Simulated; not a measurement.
# How long does CCSD(T) take for S4?

S4 has 4 atoms, and is taken here as neutral and with spin multiplicity 1. A run at the CCSD(T)/def2-TZVPP level (168 basis functions) needed 4.4 s, on 4 threads of an Arm Neoverse V1, building on an earlier run. Every run below took under ten seconds.

Neighbour distances: S–S 2.10 Å. Single points, run with an electronic-structure code. Settings: no search from other starts; started from an earlier run. Each run used 4 threads of an Arm Neoverse V1.

| Method | Basis | Energy (hartree) | Correlation energy (hartree) | HOMO–LUMO gap (eV) | Wall time | Notes |
| --- | --- | --- | --- | --- | --- | --- |
| PBE-D4 | def2-TZVP (148 functions) | −1592.13187 | – | 1.36 | 1.1 s | also forces |
| r²SCAN-D4 | def2-TZVP (148 functions) | −1592.68143 | – | 1.67 | 2.4 s |  |
| HSE06-D4 | def2-TZVP (148 functions) | −1592.21714 | – | 2.67 | 1.6 s |  |
| PBE0-D4 | def2-TZVP (148 functions) | −1592.24583 | – | 3.45 | 1.2 s |  |
| ωB97X-V | def2-TZVP (148 functions) | −1592.53984 | – | 7.95 | 3.3 s |  |
| CCSD(T) | def2-TZVPP (168 functions) | −1590.89337 | −0.76744 | – | 4.4 s | 20 frozen orbitals |

No ratio to PBE-D4/def2-TZVP is drawn for the higher levels, since the runs differ in settings.

The CCSD(T)/def2-TZVPP run was launched with `dft run in.yaml --threads 4 --pin off --events-out ev --progress --plain --max-ram 3916MiB`.

Each time is the wall time of a single run on a host shared with other jobs, which makes it rough. The program was a development build of December 2026, and later builds may differ in speed. Results belong to these settings; their convergence is not shown here.
